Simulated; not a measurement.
# How long does PBE0 take for C3H9Cl3NSiTa?

C3H9Cl3NSiTa has 18 atoms, and is taken here with a charge of −1 and with spin multiplicity 2. A run at the PBE0-D4/def2-TZVP level (366 basis functions) finished in 95 s, on 4 threads of an Intel Xeon 6975P-C (Granite Rapids). Every run below took under five minutes.

Neighbour distances include: Ta–Cl 2.31 Å, Ta–N 1.75 Å, Si–N 1.77 Å, Si–C 1.87 Å. Single points, computed with an electronic-structure code. Settings: def2-TZVP (366 functions); unrestricted; no search from other starts; core potential. Each one ran with 4 threads of an Intel Xeon 6975P-C (Granite Rapids).

| Method | Energy (hartree) | Wall time | Notes |
| --- | --- | --- | --- |
| PBE-D4 | −1901.18112 | 19 s | started from an earlier run |
| r²SCAN-D4 | −1901.90294 | 52 s | started from an earlier run |
| PBE0-D4 | −1901.30114 | 95 s |  |

No ratio to PBE-D4 is drawn for r²SCAN-D4 or PBE0-D4, because of different settings or a start from an earlier run. The highest filled level lies above zero in at least one run, where the extra charge is then held only by the finite basis.

The PBE0-D4 run was launched with `dft run in.yaml --threads 4 --pin off --events-out ev --progress --plain --max-ram 6963MiB`.

Times are wall-clock times, each measured once on a shared host, where other jobs can slow it. The times of the program are those of a development build of December 2026. The results hold for the settings shown, and need not be converged.
